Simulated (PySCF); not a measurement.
# C6H4Cl at 3 levels of theory: results, times and hardware

C6H4Cl (SMILES Clc1[c]cccc1) has 11 atoms, and is taken here as neutral and with spin multiplicity 2. A run at the PBE0-D3(BJ)/def2-TZVP level (247 basis functions) took 25 s in PySCF, on 1 thread of an AMD EPYC 7R13 (Zen 3). Every run below took under a minute.

Neighbour distances: C–Cl 1.73 Å, C–C 1.37 to 1.40 Å, C–H 1.09 Å. Single points, computed with PySCF 2.14.0 (with in-house routines). Settings: def2-TZVP (247 functions); unrestricted; density fitting. Hardware for each run: 1 thread of an AMD EPYC 7R13 (Zen 3).
- PBE-D3(BJ): 32 s; energy −690.78212 hartree, dipole 2.06 D
- M06-2X: 46 s; energy −691.13999 hartree, dipole 2.17 D
- PBE0-D3(BJ): 25 s; energy −690.83587 hartree, dipole 2.14 D

With matching settings and hardware, PBE0-D3(BJ) took about 0.77 times as long as PBE-D3(BJ). A ratio under one can come from fewer iterations or a quieter host. No ratio to PBE-D3(BJ) is drawn for M06-2X, since the runs differ in settings.

Each time is the wall time of a single run on a host shared with other jobs, which makes it rough. The results hold for the settings shown, and need not be converged.
